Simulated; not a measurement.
# Timings for C3H3FSe: LDA, CCSD(T) and more

C3H3FSe (SMILES FCC=C=[Se]) has 8 atoms, and is taken here as neutral and with spin multiplicity 1. A run at the CCSD(T)/def2-TZVPP level (214 basis functions) needed 93 s, on 4 threads of an AMD EPYC 7B13 (Zen 3). Every run below took under five minutes.

Neighbour distances: C–Se 1.69 Å, C–F 1.37 Å, C–C 1.30 to 1.50 Å, C–H 1.09 to 1.10 Å. Single points, computed with an electronic-structure code. Each one ran with 4 threads of an AMD EPYC 7B13 (Zen 3).

| Method | Basis | Energy (hartree) | Correlation energy (hartree) | HOMO–LUMO gap (eV) | Dipole (D) | Wall time | Notes |
| --- | --- | --- | --- | --- | --- | --- | --- |
| LDA | def2-TZVPP (214 functions) | −2612.41556 | – | 1.95 | – | 1.1 s |  |
| BLYP-D4 | def2-TZVPP (214 functions) | −2617.54430 | – | 1.98 | – | 1.6 s |  |
| B97M-V | def2-TZVPP (214 functions) | −2617.07107 | – | 2.45 | – | 5.5 s |  |
| r²SCAN-D4 | def2-TZVPP (214 functions) | −2617.42193 | – | 2.29 | 2.33 | 3.3 s | also forces |
| CAM-B3LYP-D4 | def2-TZVPP (214 functions) | −2617.57902 | – | 6.20 | – | 2.6 s |  |
| HSE06-D4 | def2-TZVPP (214 functions) | −2617.01645 | – | 3.12 | – | 2.6 s |  |
| PBE0-D4 | def2-TZVPP (214 functions) | −2617.02391 | – | 3.89 | – | 2.4 s |  |
| PBE-QIDH | def2-TZVPP (214 functions) | −2616.66621 | – | – | – | 4.9 s | 13 frozen orbitals |
| MP2 | def2-QZVPP (407 functions) | −2616.05089 | −1.34697 | – | – | 19 s | 13 frozen orbitals |
| RPA@PBE | def2-TZVPP (214 functions) | −2616.11511 | −1.53002 | – | – | 6.5 s | 13 frozen orbitals |
| CCSD(T) | def2-TZVPP (214 functions) | −2615.69969 | −1.05213 | – | – | 93 s | 13 frozen orbitals |

On like hardware and at like settings, PBE-QIDH/def2-TZVPP took about 4.6 times as long as LDA/def2-TZVPP, RPA@PBE/def2-TZVPP about 6.2 times and CCSD(T)/def2-TZVPP about 89 times. No ratio to LDA/def2-TZVPP is drawn for r²SCAN-D4/def2-TZVPP or MP2/def2-QZVPP, since the runs differ in settings.

The CCSD(T)/def2-TZVPP run was launched with `dft run in.yaml --threads 4 --pin off --events-out ev --progress --plain --max-ram 10444MiB`.

Each time is the wall time of a single run on a shared host, where other jobs can slow it. The times of the program are those of a development build of December 2026. Unless noted, its times include a search for a lower state from other starts. Results belong to these settings; their convergence is not shown here.
